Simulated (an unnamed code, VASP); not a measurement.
# How long does r²SCAN take for YbF3?

The system is a crystal of composition YbF3. A run at the r²SCAN level (4 atoms, 6×6×6 k mesh) needed 4.0 min in VASP, with 1 MPI rank on an Intel Xeon Platinum 8488C (Sapphire Rapids).

Starting cell: 4 atoms, space group Pm-3m, edges of 4.322 Å, angles of 90°, 20.18 Å³ per atom. Relaxation of cell and atoms, run with the unnamed code. Further output: populations. Settings: plane waves to 420 eV with PAW; an 8×8×8 k mesh; spin-polarised; PBE. Result: relaxed volume 20.22 Å³/atom, no gap, net moment 1.00 μB.

Another cell: 4 atoms, space group Pm-3m, edges of 3.725 Å, angles of 90°, 12.92 Å³ per atom. Single point, computed with VASP 6.6.1. Settings: plane waves to 800 eV with PAW (F, Yb); a 6×6×6 k mesh; no spin polarisation. r²SCAN took 4.0 min with 1 MPI rank on an Intel Xeon Platinum 8488C (Sapphire Rapids). Result: no gap, pressure −18.6 GPa.

The time of r²SCAN includes a first step with PBE, which took 79 s.

Each step of the r²SCAN run was launched with `mpirun -np 1 vasp_std > vasp.out`.

Each time is the wall time of a single run on a shared host, where other jobs can slow it. The unnamed code was a development build of December 2026. The results hold for the settings shown, and need not be converged.
